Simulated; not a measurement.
Timings for CH6GeSe: r²SCAN and r²SCAN50

CH6GeSe (SMILES [GeH3][CH2][SeH]) has 9 atoms, and is taken here as neutral and with spin multiplicity 3, which need not be its ground state. A run at the r²SCAN50/def2-SVP level (108 basis functions) finished in 58 s, on 4 threads of an Arm Neoverse V1. Every run below took under a minute.

Neighbour distances include: C–Se 1.97 Å, Ge–C 1.98 Å, Se–H 1.45 Å, Ge–H 1.49 Å. Single point, computed with an electronic-structure code. Settings: def2-SVP (108 functions); unrestricted; no search from other starts. r²SCAN-D4 took 4.2 s on 2 threads of an Arm Neoverse V2. Result: energy −4519.46340 hartree.

Another geometry was used too. Neighbour distances include: C–Se 1.98 Å, Ge–C 1.93 Å, Se–H 1.41 Å, Ge–H 1.54 to 1.55 Å. The geometry need not be a minimum. Single point, run with an electronic-structure code. Settings: def2-SVP (108 functions); restricted open-shell. r²SCAN50 took 58 s on 4 threads of an Arm Neoverse V1. Result: energy −4519.40023 hartree.

The r²SCAN50 run was launched with:
    dft run in.yaml --threads 4 --pin off --events-out ev --progress --plain --max-ram 10444MiB

Times are wall-clock times, each measured once on a shared host, where other jobs can slow it. The program was a development build of December 2026, and later builds may differ in speed. Unless noted, its times include a search for a lower state from other starts. The results hold for the settings shown, and need not be converged.
